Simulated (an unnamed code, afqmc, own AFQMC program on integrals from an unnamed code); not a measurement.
AFQMC/HF for CH4Ge

CH4Ge has 6 atoms, and is taken here as neutral and with spin multiplicity 3, which need not be its ground state.

Neighbour distances: Ge–C 1.77 Å, Ge–H 1.53 Å, C–H 1.08 Å. Single points, run with the unnamed code.

Method    Basis                       Energy (hartree)  Correlation energy (hartree)  Dipole (D)  Wall time  Hardware                                           Notes
LDA       cc-pVDZ (61 functions)      −2113.74307       –                             –           0.93 s     1 thread, Arm Neoverse V1                          unrestricted
PBE       cc-pVDZ (61 functions)      −2116.93874       –                             –           1.8 s      1 thread, Arm Neoverse V1                          unrestricted
r²SCAN    cc-pVDZ (61 functions)      −2117.28905       –                             1.23        5.5 s      1 thread, Arm Neoverse V1                          unrestricted; also forces
HF        cc-pVDZ (61 functions)      −2115.40077       –                             –           1.6 s      1 thread, Arm Neoverse V1                          unrestricted
B3LYP     cc-pVDZ (61 functions)      −2117.36789       –                             –           2.6 s      1 thread, Arm Neoverse V1                          unrestricted
BHLYP     cc-pVDZ (61 functions)      −2117.27639       –                             –           2.4 s      1 thread, Arm Neoverse V1                          unrestricted
ωB97M-V   cc-pVDZ (61 functions)      −2117.16679       –                             1.17        13 s       1 thread, Arm Neoverse V1                          unrestricted; also forces
B2PLYP    cc-pVDZ (61 functions)      −2116.84625       –                             –           2.6 s      1 thread, Arm Neoverse V1                          15 frozen orbitals; unrestricted
RPA@PBE   cc-pVDZ (61 functions)      −2115.76258       −0.38512                      –           2.4 s      1 thread, Arm Neoverse V1                          15 frozen orbitals; unrestricted
CCSD(T)   cc-pVDZ (61 functions)      −2115.64295       −0.24217                      –           10 s       1 thread, Arm Neoverse V1                          15 frozen orbitals; unrestricted; also forces
CCSD(T)   def2-QZVPP (266 functions)  −2115.80204       −0.30745                      –           10 s       1 × NVIDIA H100 + 1 thread, AMD EPYC 7R13 (Zen 3)  15 frozen orbitals; unrestricted
CCSDT(Q)  cc-pVDZ (61 functions)      −2115.64412       −0.24334                      –           67 s       1 thread, Arm Neoverse V1                          15 frozen orbitals; unrestricted
full CI   STO-3G (27 functions)       −2091.44235       –                             –           3.1 s      1 thread, Arm Neoverse V1                          15 frozen orbitals; restricted open-shell; also forces

No ratio to PBE/cc-pVDZ is drawn for the higher levels, because of different hardware or settings or searches for a lower state. CCSDT(Q)/cc-pVDZ lies 1.17 millihartree below CCSD(T)/cc-pVDZ.

The geometry is the same as above. Single point, computed with afqmc (an in-house AFQMC program). Settings: cc-pVTZ (129 functions); unrestricted; 12 correlated electrons; integrals made beforehand; AFQMC/HF (phaseless, with the HF trial state; statistical error 1.36 millihartree). Result: energy −2115.78020 hartree.

Another geometry was used too. Neighbour distances: Ge–C 1.92 Å, Ge–H 1.55 Å, C–H 1.08 to 1.09 Å. Single points, run with the unnamed code. Settings: cc-pVDZ (61 functions). Each one ran with 1 thread of an Arm Neoverse V2.

Method  Energy (hartree)  Correlation energy (hartree)  Wall time  Notes
PBE     −2116.98305       –                             1.8 s      unrestricted
MP2     −2115.64606       −0.20360                      4.7 s      15 frozen orbitals; restricted open-shell; also forces

No cost ratio is given, since the runs differ in settings.

The AFQMC/HF/cc-pVTZ run was launched with:
    afqmc ham --method phaseless --trial hf --walkers 200 --populations 10 --least-time 40 --time-step 0.005 --steps-per-block 20 --equilibration-blocks 112 --max-blocks 4000 --target-error 0.0010500000000000002 --factor-cut 1e-05 --start spin_pure --seed 4166 --taylor-order 6

Times are wall-clock times, each measured once on a shared host, where other jobs can slow it. Other jobs may have used the GPU too. The unnamed code was a development build of December 2026, and later builds may differ in speed. Unless noted, its times include a search for a lower state from other starts. The results hold for the settings shown, and need not be converged.
